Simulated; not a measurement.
# What PBE and CCSD(T) cost for K3

K3 has 3 atoms, and is taken here with a charge of −1 and with spin multiplicity 3, which need not be its ground state. A run at the CCSD(T)/def2-TZVPPD level (108 basis functions) took 9.5 s, on 4 threads of an Arm Neoverse V2, building on an earlier run. Every run below took under a minute.

Neighbour distances: K–K 4.65 Å. Single points, run with an electronic-structure code. Settings: unrestricted; no search from other starts. Hardware for each run: 4 threads of an Arm Neoverse V2.

| Method | Basis | Energy (hartree) | Correlation energy (hartree) | Wall time | Notes |
| --- | --- | --- | --- | --- | --- |
| PBE | def2-TZVPD (108 functions) | −1799.12543 | – | 2.8 s | started from an earlier run |
| revPBE | def2-TZVPD (108 functions) | −1799.47532 | – | 4.2 s | started from an earlier run |
| r²SCAN | def2-TZVPD (108 functions) | −1799.65727 | – | 18 s | started from an earlier run |
| HF | STO-3G (39 functions) | −1779.07305 | – | 0.30 s |  |
| CAM-B3LYP | def2-TZVPD (108 functions) | −1799.83271 | – | 5.5 s | started from an earlier run |
| HSE06 | def2-TZVPD (108 functions) | −1799.24171 | – | 7.5 s | started from an earlier run |
| ωB97M-V | def2-TZVPD (108 functions) | −1799.67897 | – | 23 s | started from an earlier run |
| PBE-QIDH | def2-TZVPD (108 functions) | −1798.96259 | – | 3.5 s | 15 frozen orbitals; started from an earlier run |
| MP2 | def2-TZVPD (108 functions) | −1797.96755 | −0.48618 | 1.1 s | 15 frozen orbitals; started from an earlier run |
| RPA@PBE | def2-TZVPD (108 functions) | −1798.26751 | −0.81839 | 3.3 s | 15 frozen orbitals; started from an earlier run |
| CCSD(T) | def2-TZVPPD (108 functions) | −1798.02306 | −0.54169 | 9.5 s | 15 frozen orbitals; started from an earlier run |

No ratio to PBE/def2-TZVPD is drawn for the higher levels, because of different settings or a start from an earlier run. The highest filled level lies above zero in at least one run, where the extra charge is then held only by the finite basis. ⟨S²⟩ of the unrestricted determinant reaches 2.60, against 2.00 for a pure spin state. The T1 diagnostic reaches 0.059, so coupled cluster is less dependable here than usual.

The CCSD(T)/def2-TZVPPD run was launched with `dft run in.yaml --threads 4 --pin off --events-out ev --progress --plain --max-ram 3916MiB`.

Each time is the wall time of a single run on a host shared with other jobs, which makes it rough. The program was a development build of December 2026, and later builds may differ in speed. Results belong to these settings; their convergence is not shown here.
